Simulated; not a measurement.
# Timings for AlN2H5S: r²SCAN, CCSD(T) and more

AlN2H5S has 9 atoms, and is taken here as neutral and with spin multiplicity 1. A run at the CCSD(T)/def2-SVP level (89 basis functions) needed 2.4 s, on 2 threads of an Intel Xeon 6975P-C (Granite Rapids).

Neighbour distances include: Al–S 2.24 Å, N–S 1.82 Å, Al–N 1.78 to 2.01 Å, Al–H 1.58 Å. Single points, computed with an electronic-structure code. Hardware for each run: 2 threads of an Intel Xeon 6975P-C (Granite Rapids).

| Method | Basis | Energy (hartree) | Correlation energy (hartree) | Wall time | Notes |
| --- | --- | --- | --- | --- | --- |
| MP2 | def2-TZVPP (216 functions) | −752.08623 | −0.68811 | 2.5 s | 12 frozen orbitals |
| CCSD(T) | def2-SVP (89 functions) | −751.63411 | −0.59765 | 2.4 s | 12 frozen orbitals |

No ratio is drawn from the two times, since the runs differ in settings.

Another geometry was used too. Neighbour distances include: Al–S 2.23 Å, N–S 1.84 Å, Al–N 1.77 to 2.03 Å, Al–H 1.52 Å. Single point, computed with an electronic-structure code. Settings: def2-SVP (89 functions); no search from other starts. r²SCAN-D4 took 0.95 s on 2 threads of an Intel Xeon 6975P-C (Granite Rapids). Result: energy −752.79491 hartree, HOMO–LUMO gap 4.35 eV.

The CCSD(T)/def2-SVP run was launched with `dft run input.yaml --threads 2 --pin off --max-ram 5220MiB --events-out events.jsonl --progress --plain --runs-dir runs`.

Times are wall-clock times, each measured once on a shared host, where other jobs can slow it. The times of the program are those of a development build of December 2026. Unless noted, its times include a search for a lower state from other starts. Results belong to these settings; their convergence is not shown here.
